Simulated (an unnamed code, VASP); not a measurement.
# KBr: results and run times by method

The system is a slab of composition KBr. A run at the HSE06 level (2 atoms, 6×6×1 k mesh) finished in 25 s in the unnamed code, on one NVIDIA H100 GPU and 2 threads of an AMD EPYC 7R13 (Zen 3).

Cell: 2 atoms, edges of 5.428, 5.428 and 24.600 Å, angles of 90°, 90° and 120°. Single points with forces, stress and bands on a path, run with the unnamed code. Settings: a 6×6×1 k mesh; no spin polarisation.

| Method | Basis | Gap (eV) | Wall time | Hardware | Notes |
| --- | --- | --- | --- | --- | --- |
| PBE | PAW, 420 eV | 4.36 | 4.7 s | 2 threads, Arm Neoverse V1 |  |
| r²SCAN | PAW, 500 eV | 5.17 | 9.4 s | 2 threads, AMD EPYC 7R13 (Zen 3) |  |
| HF | PAW, 420 eV | 10.10 | 55 s | 1 × NVIDIA H100 + 2 threads, AMD EPYC 7R13 (Zen 3) |  |
| HSE06 | PAW, 420 eV | 5.43 | 25 s | 1 × NVIDIA H100 + 2 threads, AMD EPYC 7R13 (Zen 3) |  |
| PBE0 | PAW, 420 eV | 6.14 | 27 s | 1 × NVIDIA H100 + 2 threads, AMD EPYC 7R13 (Zen 3) | also fields on a grid |

No ratio to PBE is drawn for r²SCAN, HSE06 or PBE0, since the runs differ in hardware or settings. The gap is 1.07 eV wider with HSE06 than with PBE.

The cell is the same as above. Single points with forces and stress, computed with VASP 6.6.1. Settings: a 6×6×1 k mesh; no spin polarisation.

| Method | Basis | Gap (eV) | Hardware | Notes |
| --- | --- | --- | --- | --- |
| PBE | PAW (Br, K_sv), 400 eV | 4.36 | 1 MPI rank, Intel Xeon (Emerald Rapids) |  |
| r²SCAN | PAW (Br, K_sv), 440 eV | 5.18 | 1 MPI rank, Intel Xeon (Emerald Rapids) | also fields on a grid |
| HF | PAW (Br, K_sv), 400 eV | 9.99 | 1 MPI rank, AMD EPYC (Zen 5) | also fields on a grid |
| HSE06 | PAW (Br, K_sv), 400 eV | 5.43 | 1 MPI rank, Intel Xeon (Emerald Rapids) |  |

From PBE to HSE06 the gap goes from 4.36 to 5.43 eV.

Each step of the HSE06 (VASP) run was launched with `mpirun -np 1 vasp_std > vasp.out`.

Times are wall-clock times, each measured once on a host shared with other jobs, which makes it rough. Other jobs may have used the GPU too. The unnamed code was a development build of December 2026, and later builds may differ in speed. Gaps lie between the cell's highest filled and lowest empty level on the k mesh. Results belong to these settings; their convergence is not shown here.
